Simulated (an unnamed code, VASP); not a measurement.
Zn8Al16O31 at 2 levels of theory: results, times and hardware

The system is a supercell of composition Zn8Al16O31 with a charge of +2 per cell. A run at the HSE06 level (55 atoms, 1×1×1 shifted k mesh) needed 7.3 s in the unnamed code, on one NVIDIA GB200 GPU and 8 threads of an Arm Neoverse V2.

Cell: 55 atoms, edges of 8.091 Å, angles of 90°, 9.63 Å³ per atom. Single point with forces, populations and analysis of states, run with the unnamed code. Settings: plane waves to 420 eV with PAW; a 1×1×1 shifted k mesh; no spin polarisation; symmetry off. HSE06 took 7.3 s on one NVIDIA GB200 GPU and 8 threads of an Arm Neoverse V2. Result: gap 5.24 eV, largest force 0.305 eV/Å.

Cell: 55 atoms, edges of 8.091 Å, angles of 90°, 9.63 Å³ per atom. Its atoms' positions may differ from those above. Single point with forces, stress and fields on a grid, computed with VASP 6.6.1. Settings: plane waves to 520 eV with PAW (Al, O, Zn); a 1×1×1 shifted k mesh; no spin polarisation; symmetry off. PBEsol result: largest force 0.083 eV/Å.

A busy host probably lengthened the run of PBEsol.

The HSE06 run was launched with:
    dft run in.yaml --threads 8 --pin off --max-ram 118750MiB --runs-dir r --events-out ev --progress --plain --backend cuda --devices 0, --max-vram 170GiB

Times are wall-clock times, each measured once on a host shared with other jobs, which makes it rough. Other jobs may have used the GPU too. The unnamed code was a development build of December 2026, and later builds may differ in speed. Gaps lie between the cell's highest filled and lowest empty level on the k mesh. The 1×1×1 mesh is coarse, and a denser one would cost more. The results hold for the settings shown, and need not be converged.
